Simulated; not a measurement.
# BSiH4SO at 6 levels of theory: results, times and hardware

BSiH4SO (SMILES [SH2+][SiH]1BO1) has 8 atoms, and is taken here with a charge of +1 and with spin multiplicity 1. A run at the CCSD(T)/def2-TZVPP level (202 basis functions) took 48 s, on 2 threads of an Arm Neoverse V2. Every run below took under a minute.

Neighbour distances include: Si–S 2.31 Å, Si–O 1.74 Å, B–Si 1.94 Å, B–O 1.32 Å. Single points, run with an electronic-structure code. Settings: def2-TZVPP (202 functions). Each one ran with 2 threads of an Arm Neoverse V2.

| Method | Energy (hartree) | Correlation energy (hartree) | HOMO–LUMO gap (eV) | Wall time | Notes |
| --- | --- | --- | --- | --- | --- |
| PBE-D4 | −789.53300 | – | – | 2.0 s |  |
| r²SCAN-D4 | −789.86257 | – | – | 4.0 s |  |
| B3LYP-D4 | −790.02056 | – | – | 2.6 s |  |
| PBE0-D4 | −789.59351 | – | 5.68 | 2.6 s |  |
| ωB97M-V | −789.88747 | – | – | 8.5 s |  |
| CCSD(T) | −788.84928 | −0.68741 | – | 48 s | 12 frozen orbitals |

On like hardware and at like settings, r²SCAN-D4 took about 2.0 times as long as PBE-D4, ωB97M-V about 4.3 times and CCSD(T) about 24 times.

The CCSD(T) run was launched with `dft run in.yaml --threads 2 --pin off --events-out ev --progress --plain --max-ram 4352MiB`.

Times are wall-clock times, each measured once on a host shared with other jobs, which makes it rough. The program was a development build of December 2026, and later builds may differ in speed. Unless noted, its times include a search for a lower state from other starts. The results hold for the settings shown, and need not be converged.
